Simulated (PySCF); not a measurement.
# C4LaN4 at 2 levels of theory: results, times and hardware

C4LaN4 has 9 atoms, and is taken here with a charge of −1 and with spin multiplicity 1. A run at the TPSSh level (145 basis functions) needed 25 s in PySCF, on 4 threads of an Intel Xeon at 2.5 GHz (Skylake/Cascade Lake), building on an earlier run. Every run below took under a minute.

Neighbour distances: La–C 2.55 Å, C–N 1.17 Å. Single points with forces, computed with PySCF 2.14.0. Settings: La lcecp-1-SVP with ECP46, C def2-SVP, N def2-SVP (145 functions); density fitting; started from an earlier run. Each run used 4 threads of an Intel Xeon at 2.5 GHz (Skylake/Cascade Lake).
- PBE: 19 s; energy −402.43025 hartree, HOMO–LUMO gap 4.44 eV
- TPSSh: 25 s; energy −402.86956 hartree, HOMO–LUMO gap 5.67 eV

No cost ratio is given, because of a start from an earlier run.

The TPSSh run was launched with `OMP_NUM_THREADS=4 python run.py`.

Times are wall-clock times, each measured once on a host shared with other jobs, which makes it rough. Results belong to these settings; their convergence is not shown here.
